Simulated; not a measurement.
# The cost of calculations on C2H6OS

C2H6OS has 10 atoms, and is taken here with a charge of −1 and with spin multiplicity 2. A run at the MP2/def2-SVP level (90 basis functions) took 1.9 s, on 1 thread of an Arm Neoverse V2. Every run below took under a minute.

Neighbour distances: S–O 1.59 Å, C–S 1.82 Å, C–H 1.10 to 1.11 Å. No bond of normal length joins CH3 and CH3OS, which come within 2.02 Å. Single points, computed with an electronic-structure code. Settings: def2-SVP (90 functions); unrestricted. Hardware for each run: 1 thread of an Arm Neoverse V2.

| Method | Energy (hartree) | Correlation energy (hartree) | Wall time | Notes |
| --- | --- | --- | --- | --- |
| PBE | −552.52913 | – | 4.8 s |  |
| r²SCAN | −552.77719 | – | 11 s |  |
| HF | −551.25105 | – | 1.9 s |  |
| B3LYP | −552.90994 | – | 5.4 s |  |
| ωB97M-V | −552.77695 | – | 24 s |  |
| MP2 | −551.85106 | −0.60001 | 1.9 s | 8 frozen orbitals |

No ratio to PBE is drawn for the higher levels, because of searches for a lower state.

The MP2 run was launched with `dft run molecule.yaml --threads 1 --pin off --max-ram 3480MiB --events-out events.jsonl --progress --plain --runs-dir runs`.

Times are wall-clock times, each measured once on a shared host, where other jobs can slow it. The program was a development build of December 2026, and later builds may differ in speed. Unless noted, its times include a search for a lower state from other starts. Results belong to these settings; their convergence is not shown here.
